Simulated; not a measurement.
# The cost of calculations on C2H7As

C2H7As has 10 atoms, and is taken here with a charge of +1 and with spin multiplicity 2. A run at the r²SCAN-D4/def2-SVP level (95 basis functions) took 2.4 s, on 2 threads of an Intel Xeon Platinum 8259CL (Cascade Lake).

Neighbour distances: C–C 1.36 Å, As–H 1.48 to 1.49 Å, C–H 1.08 to 1.09 Å. No bond of normal length joins C2H4 and AsH3, which come within 2.58 Å. Single points, run with an electronic-structure code. Settings: unrestricted. Each run used 2 threads of an Intel Xeon Platinum 8259CL (Cascade Lake).

| Method | Basis | Energy (hartree) | Wall time | Notes |
| --- | --- | --- | --- | --- |
| r²SCAN-D4 | def2-SVP (95 functions) | −2315.53963 | 2.4 s | no search from other starts |
| HF | STO-3G (35 functions) | −2287.88450 | 0.30 s |  |

No ratio is drawn from the two times, since the runs differ in settings.

The r²SCAN-D4/def2-SVP run was launched with `dft run input.yaml --threads 2 --pin off --max-ram 4350MiB --events-out events.jsonl --progress --plain --runs-dir runs`.

Times are wall-clock times, each measured once on a shared host, where other jobs can slow it. The program was a development build of December 2026, and later builds may differ in speed. Unless noted, its times include a search for a lower state from other starts. The results hold for the settings shown, and need not be converged.
